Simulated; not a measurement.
How long does r²SCAN take for C4H7FO3?

C4H7FO3 (SMILES CC(F)OCOC=O) has 15 atoms, and is taken here as neutral and with spin multiplicity 1. A run at the r²SCAN-D4/def2-SVP level (147 basis functions) needed 2.0 s, on 4 threads of an Arm Neoverse V1. Every run below took under ten seconds.

Neighbour distances: C–F 1.38 Å, C–O 1.19 to 1.42 Å, C–C 1.52 Å, C–H 1.08 to 1.10 Å. Single points, run with an electronic-structure code. Hardware for each run: 4 threads of an Arm Neoverse V1.

Method     Basis                     Energy (hartree)  Wall time  Notes
r²SCAN-D4  def2-SVP (147 functions)  −481.54605        2.0 s      no search from other starts
HF         STO-3G (47 functions)     −473.25085        0.20 s

No cost ratio is given, since the runs differ in settings.

The r²SCAN-D4/def2-SVP run was launched with:
    dft run input.yaml --threads 4 --pin off --max-ram 7830MiB --events-out events.jsonl --progress --plain --runs-dir runs

Each time is the wall time of a single run on a host shared with other jobs, which makes it rough. The program was a development build of December 2026, and later builds may differ in speed. Unless noted, its times include a search for a lower state from other starts. The results hold for the settings shown, and need not be converged.
